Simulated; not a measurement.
# What HF and r²SCAN cost for C2H4BI

C2H4BI (SMILES [CH2-][C+]1[BH2-][I+]1) has 8 atoms, and is taken here as neutral and with spin multiplicity 1. A run at the r²SCAN-D4/def2-SVP level (88 basis functions) finished in 2.7 s, on 1 thread of an Arm Neoverse V1. Every run below took under ten seconds.

Neighbour distances include: C–I 2.19 Å, B–I 2.45 Å, C–C 1.31 Å, B–C 1.52 Å. Single points, computed with an electronic-structure code. Each run used 1 thread of an Arm Neoverse V1.
- r²SCAN-D4 (def2-SVP, 88 functions; no search from other starts; core potential): 2.7 s; energy −401.08455 hartree
- HF (STO-3G, 46 functions): 0.58 s; energy −6952.13784 hartree

No cost ratio is given, since the runs differ in settings.

The r²SCAN-D4/def2-SVP run was launched with `dft run input.yaml --threads 1 --pin off --max-ram 2610MiB --events-out events.jsonl --progress --plain --runs-dir runs`.

Times are wall-clock times, each measured once on a host shared with other jobs, which makes it rough. The times of the program are those of a development build of December 2026. Unless noted, its times include a search for a lower state from other starts. Results belong to these settings; their convergence is not shown here.
